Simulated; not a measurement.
# What PBE and CCSDT(Q) cost for GaAlO

GaAlO has 3 atoms, and is taken here as neutral and with spin multiplicity 3, which need not be its ground state. A run at the CCSDT(Q)/cc-pVTZ level (107 basis functions) took 53 s, on one NVIDIA H100 GPU and 2 threads of an AMD EPYC 7R13 (Zen 3). Every run below took under a minute.

Neighbour distances: Ga–O 1.80 Å, Al–O 1.70 Å. Single points, run with an electronic-structure code. Settings: unrestricted.

| Method | Basis | Energy (hartree) | Correlation energy (hartree) | Dipole (D) | Wall time | Hardware | Notes |
| --- | --- | --- | --- | --- | --- | --- | --- |
| PBE | cc-pVTZ (107 functions) | −2242.05498 | – | – | 8.5 s | 1 × NVIDIA H100 + 2 threads, AMD EPYC 7R13 (Zen 3) |  |
| r²SCAN | cc-pVTZ (107 functions) | −2242.48438 | – | 0.37 | 7.5 s | 1 × NVIDIA H100 + 2 threads, AMD EPYC 7R13 (Zen 3) | also forces |
| HF | cc-pVTZ (107 functions) | −2240.11727 | – | – | 11 s | 1 thread, AMD EPYC 7R13 (Zen 3) |  |
| B3LYP | cc-pVTZ (107 functions) | −2242.62707 | – | – | 3.2 s | 1 × NVIDIA H100 + 2 threads, AMD EPYC 7R13 (Zen 3) |  |
| BHLYP | cc-pVTZ (107 functions) | −2242.48085 | – | – | 3.8 s | 1 × NVIDIA H100 + 2 threads, AMD EPYC 7R13 (Zen 3) |  |
| PBE0 | cc-pVTZ (107 functions) | −2242.10787 | – | 0.87 | 4.7 s | 1 × NVIDIA H100 + 2 threads, AMD EPYC 7R13 (Zen 3) | also forces |
| B2PLYP | cc-pVTZ (107 functions) | −2241.98527 | – | – | 4.2 s | 1 × NVIDIA H100 + 2 threads, AMD EPYC 7R13 (Zen 3) | 20 frozen orbitals |
| MP2 | cc-pVDZ (59 functions) | −2240.27728 | −0.27082 | – | 9.5 s | 1 thread, Arm Neoverse V2 | 15 frozen orbitals |
| RPA@PBE | cc-pVTZ (107 functions) | −2240.60851 | −0.55781 | – | 5.5 s | 1 × NVIDIA H100 + 2 threads, AMD EPYC 7R13 (Zen 3) | 20 frozen orbitals |
| CCSD(T) | cc-pVTZ (107 functions) | −2240.46071 | −0.34344 | – | 12 s | 1 × NVIDIA H100 + 2 threads, AMD EPYC 7R13 (Zen 3) | 20 frozen orbitals; also forces |
| CCSDT(Q) | cc-pVTZ (107 functions) | −2240.46239 | −0.34511 | – | 53 s | 1 × NVIDIA H100 + 2 threads, AMD EPYC 7R13 (Zen 3) | 20 frozen orbitals |

No ratio to PBE/cc-pVTZ is drawn for the higher levels, because of different hardware or settings or searches for a lower state. CCSDT(Q)/cc-pVTZ lies 1.68 millihartree below CCSD(T)/cc-pVTZ.

The CCSDT(Q)/cc-pVTZ run was launched with `dft run in.yaml --threads 2 --pin off --events-out ev --progress --plain --max-ram 24576MiB --backend cuda --devices 0, --max-vram 18GiB`.

Each time is the wall time of a single run on a host shared with other jobs, which makes it rough. Other jobs may have used the GPU too. The program was a development build of December 2026, and later builds may differ in speed. Unless noted, its times include a search for a lower state from other starts. Results belong to these settings; their convergence is not shown here.
